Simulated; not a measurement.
# What r²SCAN and CCSD(T) cost for C4H3Cl2FO

C4H3Cl2FO (SMILES CC(F)(Cl)C(Cl)=C=O) has 11 atoms, and is taken here as neutral and with spin multiplicity 1. A run at the CCSD(T)/def2-SVP level (135 basis functions) took 26 s, on 4 threads of an Arm Neoverse V1. Every run below took under a minute.

Neighbour distances include: C–Cl 1.73 to 1.83 Å, C–F 1.37 Å, C–O 1.16 Å, C–C 1.33 to 1.51 Å. Single points, run with an electronic-structure code. Hardware for each run: 4 threads of an Arm Neoverse V1.

| Method | Basis | Energy (hartree) | Correlation energy (hartree) | Wall time | Notes |
| --- | --- | --- | --- | --- | --- |
| MP2 | def2-TZVPP (312 functions) | −1248.11700 | −1.49297 | 9.3 s | 16 frozen orbitals |
| CCSD(T) | def2-SVP (135 functions) | −1247.16598 | −1.24912 | 26 s | 16 frozen orbitals |

No ratio is drawn from the two times, since the runs differ in settings.

Another geometry was used too. Neighbour distances include: C–Cl 1.75 to 1.82 Å, C–F 1.37 Å, C–O 1.16 Å, C–C 1.31 to 1.51 Å. Single point, computed with an electronic-structure code. Settings: def2-SVP (135 functions); no search from other starts. r²SCAN-D4 took 2.1 s on 4 threads of an Arm Neoverse V1. Result: energy −1248.89467 hartree.

The CCSD(T)/def2-SVP run was launched with `dft run input.yaml --threads 4 --pin off --max-ram 7830MiB --events-out events.jsonl --progress --plain --runs-dir runs`.

Each time is the wall time of a single run on a host shared with other jobs, which makes it rough. The program was a development build of December 2026, and later builds may differ in speed. Unless noted, its times include a search for a lower state from other starts. Results belong to these settings; their convergence is not shown here.
